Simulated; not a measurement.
# The cost of calculations on TiSn7O16

The system is a periodic cell of composition TiSn7O16. A run at the HSE06 level (72 atoms, 1×1×1 k mesh) finished in 6.5 min, on 7 threads of an Arm Neoverse V2. Every run below took under ten minutes.

Cell: 72 atoms, space group P1, edges of 9.491, 9.494 and 9.548 Å, angles of 90°, 11.95 Å³ per atom. Single point with forces, populations and analysis of states, run with an electronic-structure code. Settings: plane waves to 420 eV with PAW; a 1×1×1 k mesh; no spin polarisation. HSE06 took 6.5 min on 7 threads of an Arm Neoverse V2. Result: gap 3.25 eV, largest force 0.197 eV/Å.

Starting cell: 72 atoms, space group P1, edges of 9.495, 9.495 and 9.538 Å, angles of 90°, 11.94 Å³ per atom. Relaxation of the atoms and part of the cell, computed with an electronic-structure code. Further output: populations. Settings: plane waves to 420 eV with PAW; a 1×1×1 shifted k mesh; no spin polarisation; symmetry off. PBEsol took 2.1 min on 7 threads of an Arm Neoverse V2. Result: relaxed volume 11.95 Å³/atom, gap 2.43 eV.

Times are wall-clock times, each measured once on a shared host, where other jobs can slow it. The times of the program are those of a development build of December 2026. Gaps are read on the k mesh, which can miss the band edges. Results belong to these settings; their convergence is not shown here.
